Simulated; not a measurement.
# Timings for Mo18S37: PBE, HSE06 and more

The system is a supercell of composition Mo18S37 with a charge of +1 per cell. A run at the HSE06 level (55 atoms, 1×1×1 shifted k mesh) took 7.5 min, on 8 threads of an Arm Neoverse V2, building on an earlier run. Every run below took under ten minutes.

Cell: 55 atoms, edges of 9.367, 9.367 and 12.083 Å, angles of 90°, 90° and 120°, 16.69 Å³ per atom. Single points with forces, run with an electronic-structure code. Settings: a 1×1×1 shifted k mesh; spin-polarised; total moment held. Hardware for each run: 8 threads of an Arm Neoverse V2.

| Method | Basis | Gap (eV) | Largest force (eV/Å) | Net moment (μB) | Wall time | Notes |
| --- | --- | --- | --- | --- | --- | --- |
| PBE | PAW (an earlier set), 550 eV | 0.29 | 0.009 | 1.00 | 31 s |  |
| r²SCAN | PAW (an earlier set), 500 eV | 0.48 | 0.430 | 1.00 | 48 s |  |
| HSE06 | PAW (an earlier set), 420 eV | – | 0.663 | – | 7.5 min | started from an earlier run; also populations, field gradients and analysis of states |

No ratio to PBE is drawn for r²SCAN or HSE06, since the runs differ in settings. At one k point in this cell, the results of HSE06 may be off.

The HSE06 run was launched with `dft run input.yaml --threads 8 --pin off --max-ram 18841MiB --backend cpu --events-out ev --progress --plain --runs-dir out`.

Each time is the wall time of a single run on a shared host, where other jobs can slow it. The times of the program are those of a development build of December 2026. With spin, its times can include a search for a lower state. Gaps lie between the cell's highest filled and lowest empty level on the k mesh. The 1×1×1 mesh is coarse, and a denser one would cost more. The results hold for the settings shown, and need not be converged.
